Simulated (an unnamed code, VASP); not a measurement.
As3S at 2 levels of theory: results, times and hardware

The system is a crystal of composition As3S. A relaxation of cell and atoms at the r²SCAN level (4 atoms, 4×4×4 k mesh) needed 2.4 min in VASP, with 1 MPI rank on an Intel Xeon Platinum 8488C (Sapphire Rapids).

Starting cell: 4 atoms, space group Pm-3m, edges of 4.337 Å, angles of 90°, 20.39 Å³ per atom. Relaxation of cell and atoms, run with VASP 6.6.1. Settings: plane waves to 600 eV with PAW (As, S); a 4×4×4 k mesh; no spin polarisation. r²SCAN took 2.4 min with 1 MPI rank on an Intel Xeon Platinum 8488C (Sapphire Rapids). Result: relaxed volume 18.36 Å³/atom, no gap.

The time of r²SCAN includes a first step with PBE, which took 12 s.

Starting cell: 4 atoms, space group Pm-3m, edges of 4.881 Å, angles of 90°, 29.06 Å³ per atom. Relaxation of cell and atoms, run with the unnamed code. Settings: plane waves to 420 eV with PAW; a 10×10×10 k mesh; no spin polarisation; PBE. Result: relaxed volume 28.74 Å³/atom, no gap.

Each step of the r²SCAN run was launched with:
    mpirun -np 1 vasp_std > vasp.out

Each time is the wall time of a single run on a host shared with other jobs, which makes it rough. The unnamed code was a development build of December 2026. The results hold for the settings shown, and need not be converged.
